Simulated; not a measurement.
How long does B3LYP take for C24H8ClCrN8?

C24H8ClCrN8 has 42 atoms, and is taken here as neutral and with spin multiplicity 2. A run at the B3LYP-D4/def2-SVP level (537 basis functions) finished in 24 s, on one NVIDIA H100 GPU and 2 threads of an AMD EPYC 7R13 (Zen 3), building on an earlier run.

Neighbour distances include: Cr–Cl 2.17 Å, Cr–N 2.03 Å, C–N 1.17 to 1.38 Å, C–C 1.37 to 1.44 Å. Single points, run with an electronic-structure code. Settings: def2-SVP (537 functions); unrestricted; no search from other starts; density fitting; started from an earlier run. Each one ran with one NVIDIA H100 GPU and 2 threads of an AMD EPYC 7R13 (Zen 3).

Method     Energy (hartree)  Wall time
BLYP-D4    −2860.68329       18 s
PBE-D4     −2858.98014       14 s
r²SCAN-D4  −2860.12310       20 s
HF         −2850.63143       21 s
B3LYP-D4   −2861.01854       24 s
PBE0-D4    −2859.02068       22 s

No ratio to PBE-D4 is drawn for r²SCAN-D4, B3LYP-D4 or PBE0-D4, because of a start from an earlier run. ⟨S²⟩ of the unrestricted determinant reaches 4.34, against 0.75 for a pure spin state.

The B3LYP-D4 run was launched with:
    dft run in.yaml --threads 2 --pin off --events-out ev --progress --plain --max-ram 20480MiB --backend cuda --devices 0, --max-vram 18GiB

Times are wall-clock times, each measured once on a host shared with other jobs, which makes it rough. Other jobs may have used the GPU too. The program was a development build of December 2026, and later builds may differ in speed. The results hold for the settings shown, and need not be converged.
